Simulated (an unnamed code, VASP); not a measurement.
# Timings for Be4Al4P4Se4: HSE06

The system is an interface cell of composition Be4Al4P4Se4. A run at the HSE06 level (16 atoms, 6×4×2 k mesh) took 4.8 min in the unnamed code, on 4 threads of an Arm Neoverse V1.

Cell: 16 atoms, edges of 3.894, 5.507 and 14.964 Å, angles of 90°. Single point, computed with the unnamed code. Settings: plane waves to 420 eV with PAW (an earlier set); a 6×4×2 k mesh; no spin polarisation. HSE06 took 4.8 min on 4 threads of an Arm Neoverse V1. Result: gap 2.62 eV.

The cell is the same as above. Single point with forces, stress and fields on a grid, run with VASP 6.6.1. Settings: plane waves to 520 eV with PAW (Al, Be, P, Se); a 6×6×2 k mesh; no spin polarisation. PBE result: gap 1.90 eV, largest force 0.018 eV/Å.

The HSE06 run was launched with `dft run input.yaml --threads 4 --pin off --max-ram 12288MiB --backend cpu --events-out ev --progress --plain --runs-dir out`.

Each time is the wall time of a single run on a host shared with other jobs, which makes it rough. The unnamed code was a development build of December 2026, and later builds may differ in speed. Gaps lie between the cell's highest filled and lowest empty level on the k mesh. The results hold for the settings shown, and need not be converged.
